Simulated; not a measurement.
# C5H3: results and run times by method

C5H3 (SMILES [C-]#CC#CC) has 8 atoms, and is taken here with a charge of −1 and with spin multiplicity 3, which need not be its ground state. A run at the PBE0/def2-TZVPD level (211 basis functions) needed 1.8 min, on 2 threads of an Arm Neoverse V2. Every run below took under five minutes.

Neighbour distances: C–C 1.23 to 1.46 Å, C–H 1.11 Å. Single point, computed with an electronic-structure code. Settings: def2-TZVPD (211 functions); unrestricted. PBE0 took 1.8 min on 2 threads of an Arm Neoverse V2. Result: energy −191.90636 hartree.

Another geometry was used too. Neighbour distances: C–C 1.22 to 1.46 Å, C–H 1.10 Å. Single point, computed with an electronic-structure code. Settings: def2-SVPD (124 functions); unrestricted; no search from other starts. r²SCAN-D4 took 14 s on 2 threads of an Arm Neoverse V2. Result: energy −191.82014 hartree.

The PBE0/def2-TZVPD run was launched with `dft run input.yaml --threads 2 --pin off --max-ram 4350MiB --events-out events.jsonl --progress --plain --runs-dir runs`.

Each time is the wall time of a single run on a shared host, where other jobs can slow it. The times of the program are those of a development build of December 2026. Unless noted, its times include a search for a lower state from other starts. Results belong to these settings; their convergence is not shown here.
